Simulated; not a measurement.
# C4H9BGeSi: results and run times by method

C4H9BGeSi (SMILES BC1=CC=[C]([GeH3])[SiH2]1) has 16 atoms, and is taken here as neutral and with spin multiplicity 1. A run at the CCSD(T)/def2-SVP level (165 basis functions) took 2.4 min, on 2 threads of an Intel Xeon at 2.5 GHz (Skylake/Cascade Lake). Every run below took under five minutes.

Neighbour distances include: Ge–C 1.95 Å, Si–C 1.88 to 1.89 Å, C–C 1.36 to 1.47 Å, B–C 1.53 Å. Single points, run with an electronic-structure code. Each run used 2 threads of an Intel Xeon at 2.5 GHz (Skylake/Cascade Lake).

| Method | Basis | Energy (hartree) | Correlation energy (hartree) | Wall time | Notes |
| --- | --- | --- | --- | --- | --- |
| MP2 | def2-TZVPP (371 functions) | −2546.82517 | −1.10771 | 56 s | 19 frozen orbitals |
| CCSD(T) | def2-SVP (165 functions) | −2546.18844 | −1.03263 | 2.4 min | 19 frozen orbitals |

No cost ratio is given, since the runs differ in settings.

Another geometry was used too. Neighbour distances include: Ge–C 1.94 Å, Si–C 1.89 to 1.90 Å, C–C 1.35 to 1.44 Å, B–C 1.53 Å. Single point, run with an electronic-structure code. Settings: def2-SVP (165 functions); no search from other starts. r²SCAN-D4 took 7.5 s on 2 threads of an Intel Xeon at 2.5 GHz (Skylake/Cascade Lake). Result: energy −2548.48745 hartree, HOMO–LUMO gap 3.07 eV.

The CCSD(T)/def2-SVP run was launched with `dft run input.yaml --threads 2 --pin off --max-ram 5220MiB --events-out events.jsonl --progress --plain --runs-dir runs`.

Times are wall-clock times, each measured once on a shared host, where other jobs can slow it. The times of the program are those of a development build of December 2026. Unless noted, its times include a search for a lower state from other starts. The results hold for the settings shown, and need not be converged.
